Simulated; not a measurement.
# C3H5FO2Zr: results and run times by method

C3H5FO2Zr (SMILES C#[C][Zr]([OH])([F])[O]C) has 12 atoms, and is taken here as neutral and with spin multiplicity 1. A run at the CCSD(T)/def2-TZVPP level (312 basis functions) took 8.5 s, on one NVIDIA H100 GPU and 2 threads of an AMD EPYC 7R13 (Zen 3). Every run below took under ten seconds.

Neighbour distances include: Zr–F 1.91 Å, Zr–O 1.90 to 1.91 Å, Zr–C 2.21 Å, C–O 1.39 Å. Single points, computed with an electronic-structure code. Settings: core potential. Hardware for each run: one NVIDIA H100 GPU and 2 threads of an AMD EPYC 7R13 (Zen 3).

| Method | Basis | Energy (hartree) | Correlation energy (hartree) | HOMO–LUMO gap (eV) | Dipole (D) | Wall time | Notes |
| --- | --- | --- | --- | --- | --- | --- | --- |
| PBE-D4 | def2-TZVPP (312 functions) | −414.60881 | – | 4.75 | 3.08 | 3.5 s | also forces |
| r²SCAN-D4 | def2-TZVPP (312 functions) | −414.83697 | – | 5.17 | 3.06 | 4.1 s | also forces |
| B3LYP-D4 | def2-TZVPP (312 functions) | −415.03535 | – | 6.33 | 3.10 | 3.4 s | also forces |
| PBE0-D4 | def2-TZVPP (312 functions) | −414.58256 | – | 6.81 | – | 2.6 s |  |
| ωB97X-V | def2-TZVPP (312 functions) | −414.84120 | – | 11.31 | – | 3.5 s |  |
| B2PLYP | def2-TZVPP (312 functions) | −414.66601 | – | – | – | 3.4 s | 6 frozen orbitals |
| MP2 | def2-QZVPP (573 functions) | −414.25669 | −1.69265 | – | – | 4.6 s | 6 frozen orbitals |
| CCSD(T) | def2-TZVPP (312 functions) | −414.17207 | −1.62894 | – | – | 8.5 s | 6 frozen orbitals |

No ratio to PBE-D4/def2-TZVPP is drawn for the higher levels, because of different settings or a GPU on a shared host.

The CCSD(T)/def2-TZVPP run was launched with `dft run in.yaml --threads 2 --pin off --events-out ev --progress --plain --max-ram 22528MiB --backend cuda --devices 0, --max-vram 18GiB`.

Times are wall-clock times, each measured once on a shared host, where other jobs can slow it. Other jobs may have used the GPU too. The program was a development build of December 2026, and later builds may differ in speed. Unless noted, its times include a search for a lower state from other starts. The results hold for the settings shown, and need not be converged.
